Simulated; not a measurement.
# C2H5B at 3 levels of theory: results, times and hardware

C2H5B has 8 atoms, and is taken here with a charge of +1 and with spin multiplicity 2. A run at the CCSD(T)/def2-SVP level (67 basis functions) took 11 s, on 1 thread of an Intel Xeon at 2.5 GHz (Skylake/Cascade Lake). Every run below took under a minute.

Neighbour distances: C–C 1.46 Å, B–C 1.52 to 1.80 Å, C–H 1.10 Å, B–H 1.19 Å. Single points, run with an electronic-structure code. Settings: unrestricted. Each one ran with 1 thread of an Intel Xeon at 2.5 GHz (Skylake/Cascade Lake).
- MP2 (def2-TZVPP, 163 functions; 3 frozen orbitals): 8.1 s; energy −103.40233 hartree, correlation energy −0.38978 hartree
- CCSD(T) (def2-SVP, 67 functions; 3 frozen orbitals): 11 s; energy −103.27091 hartree, correlation energy −0.37350 hartree

No ratio is drawn from the two times, since the runs differ in settings.

Another geometry was used too. Neighbour distances: C–C 1.45 Å, B–C 1.59 to 1.60 Å, C–H 1.09 Å, B–H 1.15 Å. Single point, computed with an electronic-structure code. Settings: def2-SVP (67 functions); unrestricted; no search from other starts. r²SCAN-D4 took 4.5 s on 1 thread of an Intel Xeon at 2.5 GHz (Skylake/Cascade Lake). Result: energy −103.52068 hartree.

The CCSD(T)/def2-SVP run was launched with `dft run input.yaml --threads 1 --pin off --max-ram 2610MiB --events-out events.jsonl --progress --plain --runs-dir runs`.

Times are wall-clock times, each measured once on a shared host, where other jobs can slow it. The program was a development build of December 2026, and later builds may differ in speed. Unless noted, its times include a search for a lower state from other starts. The results hold for the settings shown, and need not be converged.
